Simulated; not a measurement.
# How long does PBE0 take for BSiSbH?

BSiSbH (SMILES [BH-]1=[Si]=[Sb]1) has 4 atoms, and is taken here with a charge of −1 and with spin multiplicity 3, which need not be its ground state. A run at the PBE0/def2-TZVPD level (145 basis functions) finished in 9.3 s, on 1 thread of an Intel Xeon 6975P-C (Granite Rapids).

Neighbour distances: Si–Sb 2.56 Å, B–Sb 2.18 Å, B–Si 1.95 Å, B–H 1.21 Å. Single point, run with an electronic-structure code. Settings: def2-TZVPD (145 functions); unrestricted; core potential. PBE0 took 9.3 s on 1 thread of an Intel Xeon 6975P-C (Granite Rapids). Result: energy −555.03612 hartree.

Another geometry was used too. Neighbour distances: Si–Sb 2.17 Å, B–Sb 2.18 Å, B–Si 1.70 Å, B–H 1.14 Å. Single point, run with an electronic-structure code. Settings: def2-SVPD (84 functions); unrestricted; no search from other starts; core potential. r²SCAN-D4 took 2.5 s on 1 thread of an Intel Xeon 6975P-C (Granite Rapids). Result: energy −555.04190 hartree.

The highest filled level lies above zero in at least one run, where the extra charge is then held only by the finite basis.

The PBE0/def2-TZVPD run was launched with `dft run input.yaml --threads 1 --pin off --max-ram 2610MiB --events-out events.jsonl --progress --plain --runs-dir runs`.

Each time is the wall time of a single run on a host shared with other jobs, which makes it rough. The times of the program are those of a development build of December 2026. Unless noted, its times include a search for a lower state from other starts. Results belong to these settings; their convergence is not shown here.
